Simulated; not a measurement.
# LiAlSi3H8: results and run times by method

LiAlSi3H8 has 13 atoms, and is taken here as neutral and with spin multiplicity 1. A run at the CCSD(T)/def2-SVP level (121 basis functions) finished in 7.5 s, on 2 threads of an Intel Xeon at 2.7 GHz. Every run below took under a minute.

Neighbour distances include: Si–Si 2.34 to 2.37 Å, Al–Si 2.44 to 2.56 Å, Li–Si 2.51 Å, Li–Al 2.66 Å. Single points, computed with an electronic-structure code. Each one ran with 2 threads of an Intel Xeon at 2.7 GHz.

| Method | Basis | Energy (hartree) | Correlation energy (hartree) | HOMO–LUMO gap (eV) | Dipole (D) | Wall time | Notes |
| --- | --- | --- | --- | --- | --- | --- | --- |
| PBE0 | def2-SVPD (172 functions) | −1122.38220 | – | 4.58 | 5.84 | 7.8 s | also forces |
| MP2 | def2-TZVPP (299 functions) | −1121.35921 | −0.51751 | – | – | 11 s | 20 frozen orbitals |
| CCSD(T) | def2-SVP (121 functions) | −1120.93006 | −0.48346 | – | – | 7.5 s | 20 frozen orbitals |

No ratio to PBE0/def2-SVPD is drawn for MP2/def2-TZVPP or CCSD(T)/def2-SVP, since the runs differ in settings.

The CCSD(T)/def2-SVP run was launched with `dft run input.yaml --threads 2 --pin off --max-ram 4350MiB --events-out events.jsonl --progress --plain --runs-dir runs`.

Times are wall-clock times, each measured once on a shared host, where other jobs can slow it. The program was a development build of December 2026, and later builds may differ in speed. Unless noted, its times include a search for a lower state from other starts. The results hold for the settings shown, and need not be converged.
